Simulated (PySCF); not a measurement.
# C5H15NOSi: results and run times by method

C5H15NOSi (SMILES CCC[SiH](N)OCC) has 23 atoms, and is taken here as neutral and with spin multiplicity 1. An NMR calculation at the PBE0/pcSseg-1 level (218 basis functions) took 36 s in PySCF, on 1 thread of an Intel Xeon 6975P-C (Granite Rapids). Every run below took under a minute.

Neighbour distances include: Si–O 1.67 Å, Si–N 1.73 Å, Si–C 1.87 Å, C–O 1.40 Å. NMR calculations, run with PySCF 2.14.0 (with in-house routines). Settings: pcSseg-1 (218 functions); density fitting. Each run used 1 thread of an Intel Xeon 6975P-C (Granite Rapids).

| Method | Mean C shielding (ppm) | Mean H shielding (ppm) | HOMO–LUMO gap (eV) | Wall time | Notes |
| --- | --- | --- | --- | --- | --- |
| PBE0 | 156.3 | 29.69 | 8.42 | 36 s | also field gradients and fields on a grid |
| mPW1PW91 | 155.5 | 29.75 | 8.46 | 27 s |  |

No ratio is drawn from the two times, since the runs differ in settings.

Times are wall-clock times, each measured once on a shared host, where other jobs can slow it. The results hold for the settings shown, and need not be converged.
